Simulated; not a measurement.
C2H11NSi2 at 3 levels of theory: results, times and hardware

C2H11NSi2 (SMILES C[SiH2]CN[SiH3]) has 16 atoms, and is taken here as neutral and with spin multiplicity 1. A geometry optimisation at the PBE0/def2-SVP level (133 basis functions) took 65 s, on 2 threads of an Arm Neoverse V2. Every run below took under five minutes.

Neighbour distances include: Si–N 1.72 Å, Si–C 1.90 to 1.91 Å, C–N 1.45 Å, Si–H 1.46 to 1.47 Å. Single points, computed with an electronic-structure code. Hardware for each run: 4 threads of an Arm Neoverse V1.

Method     Basis                     Energy (hartree)  Wall time  Notes
r²SCAN-D4  def2-SVP (133 functions)  −716.15372        2.1 s      no search from other starts
HF         STO-3G (44 functions)     −706.19696        0.16 s

No ratio is drawn from the two times, since the runs differ in settings.

Neighbour distances at the start include: Si–N 1.69 Å, Si–C 1.83 to 1.89 Å, C–N 1.40 Å, Si–H 1.46 to 1.51 Å. Geometry optimisation, run with an electronic-structure code. Settings: def2-SVP (133 functions). PBE0 took 65 s on 2 threads of an Arm Neoverse V2. Result: energy −715.88104 hartree, dipole 1.40 D.

The PBE0/def2-SVP run was launched with:
    dft run input.yaml --threads 2 --pin off --max-ram 3072MiB --backend cpu --events-out ev --progress --plain --runs-dir out

Each time is the wall time of a single run on a shared host, where other jobs can slow it. The times of the program are those of a development build of December 2026. Unless noted, its times include a search for a lower state from other starts. The results hold for the settings shown, and need not be converged.
